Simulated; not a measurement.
# The cost of calculations on CH5F2N2O

CH5F2N2O (SMILES [NH3+]NC(O)(F)F) has 11 atoms, and is taken here with a charge of +1 and with spin multiplicity 3, which need not be its ground state. A run at the PBE0/def2-SVPD level (169 basis functions) needed 14 s, on 2 threads of an Arm Neoverse V1.

Neighbour distances include: C–F 1.32 to 1.35 Å, C–O 1.34 Å, N–N 1.41 Å, C–N 1.44 Å. Single point, computed with an electronic-structure code. Settings: def2-SVPD (169 functions); unrestricted. PBE0 took 14 s on 2 threads of an Arm Neoverse V1. Result: energy −424.24254 hartree.

Another geometry was used too. Neighbour distances include: C–F 1.33 to 1.37 Å, C–O 1.33 Å, N–N 1.42 Å, C–N 1.44 Å. Single point, run with an electronic-structure code. Settings: def2-SVP (109 functions); unrestricted; no search from other starts. r²SCAN-D4 took 4.8 s on 2 threads of an Arm Neoverse V1. Result: energy −424.45905 hartree.

The PBE0/def2-SVPD run was launched with `dft run input.yaml --threads 2 --pin off --max-ram 4350MiB --events-out events.jsonl --progress --plain --runs-dir runs`.

Each time is the wall time of a single run on a shared host, where other jobs can slow it. The program was a development build of December 2026, and later builds may differ in speed. Unless noted, its times include a search for a lower state from other starts. The results hold for the settings shown, and need not be converged.
